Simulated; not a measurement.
The cost of calculations on CH4AlClO

CH4AlClO has 8 atoms, and is taken here as neutral and with spin multiplicity 1. A run at the CCSD(T)/def2-TZVPP level (202 basis functions) needed 43 s, on 4 threads of an Intel Xeon at 2.5 GHz. Every run below took under a minute.

Neighbour distances include: Al–Cl 2.10 Å, Al–O 1.69 Å, Al–C 1.93 Å, O–H 0.96 Å. The geometry need not be a minimum. Single points, run with an electronic-structure code. Each run used 4 threads of an Intel Xeon at 2.5 GHz.

Method     Basis                       Energy (hartree)  Correlation energy (hartree)  HOMO–LUMO gap (eV)  Wall time  Notes
BLYP-D4    def2-TZVPP (202 functions)  −818.56032        –                             –                   2.3 s
PBE-D4     def2-TZVPP (202 functions)  −818.12383        –                             –                   2.1 s
B97M-V     def2-TZVPP (202 functions)  −818.38622        –                             –                   7.5 s
r²SCAN-D4  def2-TZVPP (202 functions)  −818.46918        –                             –                   3.6 s
B3LYP-D4   def2-TZVPP (202 functions)  −818.63616        –                             –                   3.2 s
PBE0-D4    def2-TZVPP (202 functions)  −818.19184        –                             8.45                3.6 s
ωB97M-V    def2-TZVPP (202 functions)  −818.50108        –                             –                   8.5 s
PBE-QIDH   def2-TZVPP (202 functions)  −818.00459        –                             –                   6.0 s      12 frozen orbitals
MP2        def2-QZVPP (374 functions)  −817.46713        −0.74154                      –                   19 s       12 frozen orbitals
RPA@PBE    def2-TZVPP (202 functions)  −817.76851        −1.11234                      –                   6.5 s      12 frozen orbitals
CCSD(T)    def2-TZVPP (202 functions)  −817.44646        −0.74647                      –                   43 s       12 frozen orbitals

At the same numerical settings on the same kind of machine, PBE-QIDH/def2-TZVPP took about 2.9 times as long as PBE-D4/def2-TZVPP, RPA@PBE/def2-TZVPP about 3.1 times and CCSD(T)/def2-TZVPP about 21 times. No ratio to PBE-D4/def2-TZVPP is drawn for MP2/def2-QZVPP, since the runs differ in settings.

The CCSD(T)/def2-TZVPP run was launched with:
    dft run in.yaml --threads 4 --pin off --events-out ev --progress --plain --max-ram 9574MiB

Times are wall-clock times, each measured once on a host shared with other jobs, which makes it rough. The program was a development build of December 2026, and later builds may differ in speed. Unless noted, its times include a search for a lower state from other starts. Results belong to these settings; their convergence is not shown here.
